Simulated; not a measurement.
# La3YO2: results and run times by method

The system is a crystal of composition La3YO2. A run at the r²SCAN level (6 atoms, 6×6×6 k mesh) finished in 21 s, on 1 thread of an Intel Xeon Platinum 8488C (Sapphire Rapids).

Cell: 6 atoms, space group R-3m, edges of 5.480 Å, angles of 91.1°, 27.41 Å³ per atom. Single points with forces and stress, computed with an electronic-structure code. Settings: a 6×6×6 k mesh; no spin polarisation.
- PBE (plane waves to 420 eV with PAW; also bands on a path, DOS, Bader charges, populations and fields on a grid): 55 s on 1 thread of an AMD EPYC 9R45 (Zen 5); no gap, pressure 0.0 GPa, largest force 0.001 eV/Å
- r²SCAN (plane waves to 500 eV with PAW): 21 s on 1 thread of an Intel Xeon Platinum 8488C (Sapphire Rapids); no gap, pressure 0.0 GPa, largest force 0.090 eV/Å

No ratio is drawn from the two times, since the runs differ in hardware and settings.

The r²SCAN run was launched with `dft run input.yaml --threads 1 --pin off --max-ram 2560MiB --backend cpu --events-out ev --progress --plain --runs-dir out`.

Times are wall-clock times, each measured once on a host shared with other jobs, which makes it rough. The program was a development build of December 2026, and later builds may differ in speed. Results belong to these settings; their convergence is not shown here.
